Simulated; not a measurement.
CH4LiN at 6 levels of theory: results, times and hardware

CH4LiN has 7 atoms, and is taken here as neutral and with spin multiplicity 1. A run at the CCSD(T)/def2-TZVPP level (137 basis functions) needed 35 s, on 2 threads of an AMD EPYC 7B13 (Zen 3). Every run below took under a minute.

Neighbour distances: Li–N 1.84 Å, Li–C 2.27 Å, C–H 1.09 Å. Single points, computed with an electronic-structure code. Settings: def2-TZVPP (137 functions). Hardware for each run: 2 threads of an AMD EPYC 7B13 (Zen 3).

Method     Energy (hartree)  Correlation energy (hartree)  HOMO–LUMO gap (eV)  Wall time  Notes
PBE-D4     −102.46536        –                             –                   8.0 s
r²SCAN-D4  −102.54719        –                             –                   31 s
B3LYP-D4   −102.64618        –                             –                   12 s
PBE0-D4    −102.48020        –                             2.25                11 s
ωB97M-V    −102.57008        –                             –                   56 s
CCSD(T)    −102.42140        −0.45793                      –                   35 s       2 frozen orbitals

On like hardware and at like settings, r²SCAN-D4 took about 3.8 times as long as PBE-D4, ωB97M-V about 6.9 times and CCSD(T) about 4.4 times.

The CCSD(T) run was launched with:
    dft run in.yaml --threads 2 --pin off --events-out ev --progress --plain --max-ram 4352MiB

Each time is the wall time of a single run on a host shared with other jobs, which makes it rough. The times of the program are those of a development build of December 2026. Unless noted, its times include a search for a lower state from other starts. Results belong to these settings; their convergence is not shown here.
